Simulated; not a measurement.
# How long does r²SCAN take for CuH4O2Cl2?

The system is a crystal of composition CuH4O2Cl2. A run at the r²SCAN level (18 atoms, 3×6×3 k mesh) needed 3.1 min, on 1 thread of an Arm Neoverse V1. Every run below took under five minutes.

Cell: 18 atoms, space group Pmna, edges of 8.056, 3.728 and 7.395 Å, angles of 90°, 12.34 Å³ per atom. Single points with forces, stress, populations and field gradients, computed with an electronic-structure code. Settings: a 3×6×3 k mesh; spin-polarised. Each run used 1 thread of an Arm Neoverse V1.

| Method | Basis | Gap (eV) | Pressure (GPa) | Largest force (eV/Å) | Net moment (μB) | Wall time |
| --- | --- | --- | --- | --- | --- | --- |
| PBE | PAW, 420 eV | 0.80 | 1.5 | 0.015 | 0.00 | 1.9 min |
| r²SCAN | PAW, 500 eV | 1.40 | −1.1 | 0.456 | 2.00 | 3.1 min |

No cost ratio is given, since the runs differ in settings.

The r²SCAN run was launched with `dft run input.yaml --threads 1 --pin off --max-ram 3072MiB --backend cpu --events-out ev --progress --plain --runs-dir out`.

Times are wall-clock times, each measured once on a host shared with other jobs, which makes it rough. The program was a development build of December 2026, and later builds may differ in speed. With spin, its times can include a search for a lower state. Gaps are read on the k mesh, which can miss the band edges. The results hold for the settings shown, and need not be converged.
